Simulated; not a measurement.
# Be12W: results and run times by method

The system is a periodic cell of composition Be12W. A relaxation of cell and atoms at the r²SCAN level (13 atoms, 6×6×10 k mesh) needed 60 s, on 4 threads of an Arm Neoverse V2. Every run below took under five minutes.

Starting cell: 13 atoms, edges of 5.509, 5.509 and 4.201 Å, angles of 112.4°, 112.4° and 81.7°, 8.38 Å³ per atom. Relaxations of cell and atoms, run with an electronic-structure code. Settings: a 6×6×10 k mesh; no spin polarisation.

| Method | Basis | Relaxed volume (Å³/atom) | Gap (eV) | Wall time | Hardware |
| --- | --- | --- | --- | --- | --- |
| PBE | PAW, 420 eV | 8.38 | none | 1.8 min | 1 thread, Arm Neoverse V1 |
| r²SCAN | PAW, 500 eV | 8.35 | none | 60 s | 4 threads, Arm Neoverse V2 |

No cost ratio is given, since the runs differ in hardware and settings.

The r²SCAN run was launched with `dft run input.yaml --threads 4 --pin off --max-ram 8192MiB --backend cpu --events-out ev --progress --plain --runs-dir out`.

Each time is the wall time of a single run on a host shared with other jobs, which makes it rough. The times of the program are those of a development build of December 2026. The results hold for the settings shown, and need not be converged.
